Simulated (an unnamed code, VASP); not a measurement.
# The cost of calculations on Ti2Te

The system is a crystal of composition Ti2Te. A relaxation of cell and atoms at the r²SCAN+U level (3 atoms, 12×12×8 k mesh) took 2.4 min in the unnamed code, on 1 thread of an Arm Neoverse V2.

Starting cell: 3 atoms, space group P-3m1, edges of 4.026, 4.026 and 5.416 Å, angles of 90°, 90° and 120°, 25.33 Å³ per atom. Relaxation of cell and atoms, computed with the unnamed code. Settings: plane waves to 500 eV with PAW; a 12×12×8 k mesh; no spin polarisation. r²SCAN+U (U = 4 eV on Ti) took 2.4 min on 1 thread of an Arm Neoverse V2. Result: relaxed volume 25.23 Å³/atom, no gap.

Another cell: 3 atoms, space group P-3m1, edges of 3.422, 3.422 and 6.066 Å, angles of 90°, 90° and 120°, 20.50 Å³ per atom. Single point with forces and stress, run with VASP 6.6.1. Settings: plane waves to 500 eV with PAW (Te, Ti_sv); an 8×8×4 k mesh; no spin polarisation; PBE. Result: no gap, pressure −0.1 GPa, largest force 0.012 eV/Å.

The r²SCAN+U run was launched with `dft run input.yaml --threads 1 --pin off --max-ram 2560MiB --backend cpu --events-out ev --progress --plain --runs-dir out`.

Times are wall-clock times, each measured once on a host shared with other jobs, which makes it rough. The times of the unnamed code are those of a development build of December 2026. Results belong to these settings; their convergence is not shown here.
